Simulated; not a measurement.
# C3H3LiSi: results and run times by method

C3H3LiSi has 8 atoms, and is taken here as neutral and with spin multiplicity 1. A run at the CCSD(T)/def2-TZVP level (162 basis functions) needed 25 s, on 2 threads of an Arm Neoverse V2.

Neighbour distances include: Si–C 1.67 Å, Li–Si 2.82 Å, C–C 1.38 to 1.41 Å, Li–C 2.02 to 2.22 Å. Single points, computed with an electronic-structure code. Each run used 2 threads of an Arm Neoverse V2.

| Method | Basis | Energy (hartree) | Correlation energy (hartree) | HOMO–LUMO gap (eV) | Dipole (D) | Wall time | Notes |
| --- | --- | --- | --- | --- | --- | --- | --- |
| PBE0 | def2-TZVPD (198 functions) | −412.83086 | – | 3.86 | 4.90 | 4.8 s | also forces |
| CCSD(T) | def2-TZVP (162 functions) | −412.38431 | −0.68757 | – | – | 25 s | 8 frozen orbitals |

No cost ratio is given, since the runs differ in settings.

The CCSD(T)/def2-TZVP run was launched with `dft run input.yaml --threads 2 --pin off --max-ram 4350MiB --events-out events.jsonl --progress --plain --runs-dir runs`.

Each time is the wall time of a single run on a shared host, where other jobs can slow it. The times of the program are those of a development build of December 2026. Unless noted, its times include a search for a lower state from other starts. Results belong to these settings; their convergence is not shown here.
